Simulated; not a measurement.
# Mg3Zn at 3 levels of theory: results, times and hardware

Mg3Zn has 4 atoms, and is taken here as neutral and with spin multiplicity 1. A run at the PBE0/def2-TZVP level (144 basis functions) took 2.3 s, on 4 threads of an Arm Neoverse V1, building on an earlier run.

Neighbour distances: Mg–Zn 2.94 to 3.12 Å, Mg–Mg 3.14 Å. Single points, computed with an electronic-structure code. Settings: def2-TZVP (144 functions); no search from other starts; started from an earlier run. Hardware for each run: 4 threads of an Arm Neoverse V1.

| Method | Energy (hartree) | HOMO–LUMO gap (eV) | Wall time |
| --- | --- | --- | --- |
| PBE | −2378.98168 | 0.68 | 1.7 s |
| r²SCAN | −2379.49831 | 0.72 | 3.7 s |
| PBE0 | −2379.04304 | 1.72 | 2.3 s |

No ratio to PBE is drawn for r²SCAN or PBE0, because of a start from an earlier run.

The PBE0 run was launched with `dft run in.yaml --threads 4 --pin off --events-out ev --progress --plain --max-ram 3916MiB`.

Each time is the wall time of a single run on a shared host, where other jobs can slow it. The program was a development build of December 2026, and later builds may differ in speed. The results hold for the settings shown, and need not be converged.
